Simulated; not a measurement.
C2H2SSe at 11 levels of theory: results, times and hardware

C2H2SSe (SMILES SC=C=[Se]) has 6 atoms, and is taken here as neutral and with spin multiplicity 1. A run at the CCSD(T)/def2-TZVPP level (180 basis functions) took 80 s, on 2 threads of an Arm Neoverse V1. Every run below took under five minutes.

Neighbour distances include: C–Se 1.69 Å, C–S 1.77 Å, C–C 1.31 Å, S–H 1.35 Å. Single points, computed with an electronic-structure code. Each run used 2 threads of an Arm Neoverse V1.

Method     Basis                       Energy (hartree)  Correlation energy (hartree)  HOMO–LUMO gap (eV)  Dipole (D)  Wall time  Notes
BLYP-D4    def2-TZVPP (180 functions)  −2877.16725       –                             2.02                –           2.5 s
revPBE-D4  def2-TZVPP (180 functions)  −2876.87251       –                             2.05                –           2.3 s
B97M-V     def2-TZVPP (180 functions)  −2876.60302       –                             2.49                –           11 s
r²SCAN-D4  def2-TZVPP (180 functions)  −2877.05791       –                             2.33                1.11        5.5 s      also forces
BHLYP-D4   def2-TZVPP (180 functions)  −2877.07667       –                             5.77                –           3.7 s
HSE06-D4   def2-TZVPP (180 functions)  −2876.61704       –                             3.13                –           4.0 s
PBE0-D4    def2-TZVPP (180 functions)  −2876.62544       –                             3.89                –           3.6 s
B2PLYP     def2-TZVPP (180 functions)  −2876.56838       –                             –                   –           6.5 s      16 frozen orbitals
MP2        def2-QZVPP (333 functions)  −2875.39661       −1.09029                      –                   –           23 s       16 frozen orbitals
RPA@PBE    def2-TZVPP (180 functions)  −2875.37585       −1.18547                      –                   –           6.0 s      16 frozen orbitals
CCSD(T)    def2-TZVPP (180 functions)  −2875.05968       −0.81498                      –                   –           80 s       16 frozen orbitals

On like hardware and at like settings, B2PLYP/def2-TZVPP took about 2.6 times as long as BLYP-D4/def2-TZVPP, RPA@PBE/def2-TZVPP about 2.4 times and CCSD(T)/def2-TZVPP about 32 times. No ratio to BLYP-D4/def2-TZVPP is drawn for r²SCAN-D4/def2-TZVPP or MP2/def2-QZVPP, since the runs differ in settings.

The CCSD(T)/def2-TZVPP run was launched with:
    dft run in.yaml --threads 2 --pin off --events-out ev --progress --plain --max-ram 4352MiB

Each time is the wall time of a single run on a host shared with other jobs, which makes it rough. The times of the program are those of a development build of December 2026. Unless noted, its times include a search for a lower state from other starts. The results hold for the settings shown, and need not be converged.
